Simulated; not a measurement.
# The cost of calculations on C2H2ClSi

C2H2ClSi has 6 atoms, and is taken here with a charge of +1 and with spin multiplicity 1. A run at the CCSD(T)/def2-TZVPP level (174 basis functions) needed 29 s, on 2 threads of an Arm Neoverse V2.

Neighbour distances: C–Cl 1.66 Å, Si–C 1.81 to 2.17 Å, C–C 1.35 Å, C–H 1.09 to 1.13 Å. Single points, run with an electronic-structure code. Settings: def2-TZVPP (174 functions). Each run used 2 threads of an Arm Neoverse V2.
- PBE-D4: 1.9 s; energy −826.35875 hartree
- r²SCAN-D4: 4.6 s; energy −826.67670 hartree
- B3LYP-D4: 2.4 s; energy −826.82766 hartree
- PBE0-D4: 2.7 s; energy −826.42095 hartree, HOMO–LUMO gap 4.86 eV
- ωB97M-V: 8.0 s; energy −826.72005 hartree
- CCSD(T) (12 frozen orbitals): 29 s; energy −825.67570 hartree, correlation energy −0.64639 hartree

At the same numerical settings on the same kind of machine, r²SCAN-D4 took about 2.4 times as long as PBE-D4, ωB97M-V about 4.1 times and CCSD(T) about 15 times.

The CCSD(T) run was launched with `dft run in.yaml --threads 2 --pin off --events-out ev --progress --plain --max-ram 4352MiB`.

Times are wall-clock times, each measured once on a shared host, where other jobs can slow it. The program was a development build of December 2026, and later builds may differ in speed. Unless noted, its times include a search for a lower state from other starts. The results hold for the settings shown, and need not be converged.
